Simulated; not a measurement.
# How long does r²SCAN take for C2H3ClF2?

C2H3ClF2 (SMILES C=C(F)F.Cl) has 8 atoms, and is taken here as neutral and with spin multiplicity 1. A run at the r²SCAN-D4/def2-SVP level (89 basis functions) finished in 5.7 s, on 1 thread of an AMD EPYC (Zen 3). Every run below took under ten seconds.

Neighbour distances: C–F 1.32 Å, C–C 1.32 Å, Cl–H 1.29 Å, C–H 1.07 Å. No bond of normal length joins C2H2F2 and HCl, which come within 2.17 Å. Single points, run with an electronic-structure code. Each run used 1 thread of an AMD EPYC (Zen 3).

| Method | Basis | Energy (hartree) | Wall time | Notes |
| --- | --- | --- | --- | --- |
| r²SCAN-D4 | def2-SVP (89 functions) | −737.35267 | 5.7 s | no search from other starts |
| HF | STO-3G (32 functions) | −727.13531 | 0.62 s |  |

No ratio is drawn from the two times, since the runs differ in settings.

The r²SCAN-D4/def2-SVP run was launched with `dft run input.yaml --threads 1 --pin off --max-ram 2610MiB --events-out events.jsonl --progress --plain --runs-dir runs`.

Times are wall-clock times, each measured once on a shared host, where other jobs can slow it. The program was a development build of December 2026, and later builds may differ in speed. Unless noted, its times include a search for a lower state from other starts. Results belong to these settings; their convergence is not shown here.
